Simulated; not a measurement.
# KSiH3O: results and run times by method

KSiH3O has 6 atoms, and is taken here as neutral and with spin multiplicity 1. A run at the r²SCAN-D4/def2-SVP level (71 basis functions) finished in 1.6 s, on 2 threads of an Arm Neoverse V1.

Neighbour distances: K–Si 3.05 Å, K–O 2.44 Å, Si–O 1.51 Å, K–H 1.82 Å. No bond of normal length joins KSiHO, H and H, which come within 0.80 Å. Single points, computed with an electronic-structure code. Each run used 2 threads of an Arm Neoverse V1.
- r²SCAN-D4 (def2-SVP, 71 functions; no search from other starts): 1.6 s; energy −966.01586 hartree
- HF (STO-3G, 30 functions): 0.12 s; energy −954.10441 hartree

No ratio is drawn from the two times, since the runs differ in settings.

The r²SCAN-D4/def2-SVP run was launched with `dft run input.yaml --threads 2 --pin off --max-ram 4350MiB --events-out events.jsonl --progress --plain --runs-dir runs`.

Times are wall-clock times, each measured once on a host shared with other jobs, which makes it rough. The program was a development build of December 2026, and later builds may differ in speed. Unless noted, its times include a search for a lower state from other starts. The results hold for the settings shown, and need not be converged.
